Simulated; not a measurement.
# Timings for ZnH2O2: PBE, CCSD(T) and more

ZnH2O2 has 5 atoms, and is taken here as neutral and with spin multiplicity 1. A run at the CCSD(T)/def2-TZVPP level (154 basis functions) needed 20 s, on 4 threads of an Arm Neoverse V1, building on an earlier run.

Neighbour distances: Zn–O 1.83 Å, O–O 1.50 Å, Zn–H 1.51 Å, O–H 0.98 Å. Single points, run with an electronic-structure code. Settings: no search from other starts; started from an earlier run. Hardware for each run: 4 threads of an Arm Neoverse V1.

| Method | Basis | Energy (hartree) | Correlation energy (hartree) | HOMO–LUMO gap (eV) | Dipole (D) | Wall time | Notes |
| --- | --- | --- | --- | --- | --- | --- | --- |
| PBE-D4 | def2-TZVP (122 functions) | −1930.60068 | – | 3.82 | 1.57 | 1.2 s | also forces |
| revPBE-D4 | def2-TZVP (122 functions) | −1930.86266 | – | 3.84 | – | 0.96 s |  |
| r²SCAN-D4 | def2-TZVP (122 functions) | −1930.92907 | – | 4.50 | – | 1.9 s |  |
| PBE0-D4 | def2-TZVP (122 functions) | −1930.60335 | – | 6.53 | – | 1.3 s |  |
| r²SCANh-D4 | def2-TZVP (122 functions) | −1930.89939 | – | 5.54 | – | 2.1 s |  |
| CCSD(T) | def2-TZVPP (154 functions) | −1929.63965 | −0.99659 | – | – | 20 s | 11 frozen orbitals |

No ratio to PBE-D4/def2-TZVP is drawn for the higher levels, since the runs differ in settings.

The CCSD(T)/def2-TZVPP run was launched with `dft run in.yaml --threads 4 --pin off --events-out ev --progress --plain --max-ram 3916MiB`.

Times are wall-clock times, each measured once on a host shared with other jobs, which makes it rough. The program was a development build of December 2026, and later builds may differ in speed. Results belong to these settings; their convergence is not shown here.
